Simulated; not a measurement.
# C2H6B2: results and run times by method

C2H6B2 has 10 atoms, and is taken here as neutral and with spin multiplicity 1. A run at the CCSD(T)/def2-TZVPP level (208 basis functions) took 59 s, on 2 threads of an Arm Neoverse V1.

Neighbour distances include: C–C 1.51 Å, B–C 1.48 to 1.82 Å, B–B 1.60 Å, C–H 1.08 to 1.18 Å. Single points, run with an electronic-structure code. Each run used 2 threads of an Arm Neoverse V1.

| Method | Basis | Energy (hartree) | Correlation energy (hartree) | HOMO–LUMO gap (eV) | Dipole (D) | Wall time | Notes |
| --- | --- | --- | --- | --- | --- | --- | --- |
| BLYP-D4 | def2-TZVPP (208 functions) | −129.40102 | – | 3.96 | – | 2.6 s |  |
| revPBE-D4 | def2-TZVPP (208 functions) | −129.45284 | – | 3.97 | – | 2.4 s |  |
| B97M-V | def2-TZVPP (208 functions) | −129.49682 | – | 4.43 | – | 11 s |  |
| r²SCAN-D4 | def2-TZVPP (208 functions) | −129.38282 | – | 4.44 | 2.78 | 5.5 s | also forces |
| HSE06-D4 | def2-TZVPP (208 functions) | −129.29208 | – | 5.22 | – | 3.0 s |  |
| PBE0-D4 | def2-TZVPP (208 functions) | −129.30153 | – | 6.01 | – | 2.7 s |  |
| r²SCAN0-D4 | def2-TZVPP (208 functions) | −129.37466 | – | 6.31 | – | 4.7 s |  |
| PBE-QIDH | def2-TZVPP (208 functions) | −129.27275 | – | – | – | 5.5 s | 4 frozen orbitals |
| MP2 | def2-QZVPP (408 functions) | −129.12104 | −0.58998 | – | – | 22 s | 4 frozen orbitals |
| RPA@PBE | def2-TZVPP (208 functions) | −129.44477 | −0.95375 | – | – | 5.5 s | 4 frozen orbitals |
| CCSD(T) | def2-TZVPP (208 functions) | −129.14390 | −0.61898 | – | – | 59 s | 4 frozen orbitals |

On like hardware and at like settings, PBE-QIDH/def2-TZVPP took about 2.1 times as long as BLYP-D4/def2-TZVPP, RPA@PBE/def2-TZVPP about 2.1 times and CCSD(T)/def2-TZVPP about 23 times. No ratio to BLYP-D4/def2-TZVPP is drawn for r²SCAN-D4/def2-TZVPP or MP2/def2-QZVPP, since the runs differ in settings.

The CCSD(T)/def2-TZVPP run was launched with `dft run in.yaml --threads 2 --pin off --events-out ev --progress --plain --max-ram 4352MiB`.

Times are wall-clock times, each measured once on a host shared with other jobs, which makes it rough. The times of the program are those of a development build of December 2026. Unless noted, its times include a search for a lower state from other starts. The results hold for the settings shown, and need not be converged.
